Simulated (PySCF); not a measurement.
The cost of calculations on C7H12SSi

C7H12SSi (SMILES CCC[SiH2]c1cccs1) has 21 atoms, and is taken here as neutral and with spin multiplicity 1. An NMR calculation at the B3LYP/pcSseg-1 level (227 basis functions) finished in 58 s in PySCF, on 1 thread of an Intel Xeon Platinum 8259CL (Cascade Lake).

Neighbour distances include: C–S 1.71 to 1.73 Å, Si–C 1.87 to 1.89 Å, C–C 1.37 to 1.53 Å, Si–H 1.50 Å. NMR calculations, run with PySCF 2.14.0 (with in-house routines). Settings: pcSseg-1 (227 functions); density fitting. Hardware for each run: 1 thread of an Intel Xeon Platinum 8259CL (Cascade Lake).

Method  Mean C shielding (ppm)  Mean H shielding (ppm)  HOMO–LUMO gap (eV)  Wall time  Notes
B3LYP   90.9                    28.08                   5.77                58 s
PBE0    97.1                    27.93                   6.16                62 s       also field gradients

No ratio is drawn from the two times, since the runs differ in settings.

Each time is the wall time of a single run on a shared host, where other jobs can slow it. The results hold for the settings shown, and need not be converged.
